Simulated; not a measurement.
# C3H6BNSSi: results and run times by method

C3H6BNSSi (SMILES Bc1csc([SiH3])n1) has 13 atoms, and is taken here as neutral and with spin multiplicity 1. A run at the CCSD(T)/def2-SVP level (136 basis functions) finished in 10 s, on 2 threads of an Intel Xeon 6975P-C (Granite Rapids).

Neighbour distances include: C–S 1.71 to 1.78 Å, Si–C 1.89 Å, C–N 1.30 to 1.39 Å, C–C 1.39 Å. Single points, run with an electronic-structure code. Each one ran with 2 threads of an Intel Xeon 6975P-C (Granite Rapids).

| Method | Basis | Energy (hartree) | Correlation energy (hartree) | Wall time | Notes |
| --- | --- | --- | --- | --- | --- |
| MP2 | def2-TZVPP (323 functions) | −883.82248 | −1.06735 | 9.3 s | 15 frozen orbitals |
| CCSD(T) | def2-SVP (136 functions) | −883.25177 | −0.95891 | 10 s | 15 frozen orbitals |

No ratio is drawn from the two times, since the runs differ in settings.

Another geometry was used too. Neighbour distances include: C–S 1.70 to 1.78 Å, Si–C 1.88 Å, C–N 1.27 to 1.37 Å, C–C 1.38 Å. Single point, run with an electronic-structure code. Settings: def2-SVP (136 functions); no search from other starts. r²SCAN-D4 took 1.6 s on 2 threads of an Intel Xeon 6975P-C (Granite Rapids). Result: energy −884.65113 hartree, HOMO–LUMO gap 3.85 eV.

The CCSD(T)/def2-SVP run was launched with `dft run input.yaml --threads 2 --pin off --max-ram 5220MiB --events-out events.jsonl --progress --plain --runs-dir runs`.

Times are wall-clock times, each measured once on a shared host, where other jobs can slow it. The program was a development build of December 2026, and later builds may differ in speed. Unless noted, its times include a search for a lower state from other starts. Results belong to these settings; their convergence is not shown here.
